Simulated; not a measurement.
# Timings for C2H2AlFMg: HF and r²SCAN

C2H2AlFMg (SMILES [F][Al]1[CH]=[CH][Mg]1) has 7 atoms, and is taken here as neutral and with spin multiplicity 1. A run at the r²SCAN-D4/def2-SVP level (88 basis functions) finished in 7.2 s, on 1 thread of an AMD EPYC (Zen 3). Every run below took under ten seconds.

Neighbour distances include: Mg–Al 2.52 Å, Al–F 1.68 Å, Al–C 2.05 Å, Mg–C 2.18 Å. Single points, computed with an electronic-structure code. Hardware for each run: 1 thread of an AMD EPYC (Zen 3).

| Method | Basis | Energy (hartree) | Wall time | Notes |
| --- | --- | --- | --- | --- |
| r²SCAN-D4 | def2-SVP (88 functions) | −619.33667 | 7.2 s | no search from other starts |
| HF | STO-3G (35 functions) | −610.01110 | 1.0 s |  |

No cost ratio is given, since the runs differ in settings.

The r²SCAN-D4/def2-SVP run was launched with `dft run input.yaml --threads 1 --pin off --max-ram 2610MiB --events-out events.jsonl --progress --plain --runs-dir runs`.

Each time is the wall time of a single run on a host shared with other jobs, which makes it rough. The times of the program are those of a development build of December 2026. Unless noted, its times include a search for a lower state from other starts. Results belong to these settings; their convergence is not shown here.
